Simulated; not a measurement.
# C2H5AlSn at 2 levels of theory: results, times and hardware

C2H5AlSn has 9 atoms, and is taken here as neutral and with spin multiplicity 1. A run at the r²SCAN-D4/def2-SVP level (97 basis functions) took 3.9 s, on 2 threads of an Intel Xeon at 2.5 GHz (Skylake/Cascade Lake). Every run below took under ten seconds.

Neighbour distances include: Al–Sn 2.87 Å, Sn–C 2.08 Å, Al–C 1.96 to 2.27 Å, C–C 1.54 Å. Single points, computed with an electronic-structure code. Hardware for each run: 2 threads of an Intel Xeon at 2.5 GHz (Skylake/Cascade Lake).
- r²SCAN-D4 (def2-SVP, 97 functions; no search from other starts; core potential): 3.9 s; energy −535.75911 hartree, HOMO–LUMO gap 2.46 eV
- HF (STO-3G, 51 functions): 1.7 s; energy −6279.90558 hartree

No cost ratio is given, since the runs differ in settings.

The r²SCAN-D4/def2-SVP run was launched with `dft run input.yaml --threads 2 --pin off --max-ram 4350MiB --events-out events.jsonl --progress --plain --runs-dir runs`.

Each time is the wall time of a single run on a host shared with other jobs, which makes it rough. The program was a development build of December 2026, and later builds may differ in speed. Unless noted, its times include a search for a lower state from other starts. Results belong to these settings; their convergence is not shown here.
